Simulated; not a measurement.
# The cost of calculations on InGeH3F2

InGeH3F2 (SMILES [F+]1[GeH-][F+][InH2-]1) has 7 atoms, and is taken here as neutral and with spin multiplicity 1. A run at the r²SCAN-D4/def2-SVP level (101 basis functions) took 3.3 s, on 1 thread of an Intel Xeon Platinum 8259CL (Cascade Lake).

Neighbour distances: In–F 2.22 Å, Ge–F 2.10 Å, In–H 1.67 to 1.68 Å, Ge–H 1.65 Å. Single points, run with an electronic-structure code. Each one ran with 1 thread of an Intel Xeon Platinum 8259CL (Cascade Lake).

| Method | Basis | Energy (hartree) | HOMO–LUMO gap (eV) | Wall time | Notes |
| --- | --- | --- | --- | --- | --- |
| r²SCAN-D4 | def2-SVP (101 functions) | −2468.23706 | 4.09 | 3.3 s | no search from other starts; core potential |
| HF | STO-3G (58 functions) | −7932.46437 | – | 1.4 s |  |

No ratio is drawn from the two times, since the runs differ in settings.

The r²SCAN-D4/def2-SVP run was launched with `dft run input.yaml --threads 1 --pin off --max-ram 2610MiB --events-out events.jsonl --progress --plain --runs-dir runs`.

Times are wall-clock times, each measured once on a host shared with other jobs, which makes it rough. The times of the program are those of a development build of December 2026. Unless noted, its times include a search for a lower state from other starts. The results hold for the settings shown, and need not be converged.
